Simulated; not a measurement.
# How long does r²SCAN take for Cu27O2?

The system is a slab of composition Cu27O2. A run at the r²SCAN level (29 atoms, 3×3×1 k mesh) took 2.1 min, on 8 threads of an Intel Xeon Platinum 8375C (Ice Lake).

Cell: 29 atoms, edges of 7.669, 7.669 and 21.174 Å, angles of 90°, 90° and 60°. Single points with forces and populations, run with an electronic-structure code. Settings: a 3×3×1 k mesh; spin-polarised. Hardware for each run: 8 threads of an Intel Xeon Platinum 8375C (Ice Lake).

| Method | Basis | Gap (eV) | Largest force (eV/Å) | Net moment (μB) | Wall time |
| --- | --- | --- | --- | --- | --- |
| RPBE | PAW, 420 eV | none | 0.424 | 1.11 | 79 s |
| r²SCAN | PAW, 500 eV | none | 0.985 | 1.00 | 2.1 min |

No ratio is drawn from the two times, since the runs differ in settings.

The r²SCAN run was launched with `dft run input.yaml --threads 8 --pin off --max-ram 24576MiB --backend cpu --events-out ev --progress --plain --runs-dir out`.

Times are wall-clock times, each measured once on a host shared with other jobs, which makes it rough. The program was a development build of December 2026, and later builds may differ in speed. With spin, its times can include a search for a lower state. Some runs may not have reached the lowest state. The results hold for the settings shown, and need not be converged.
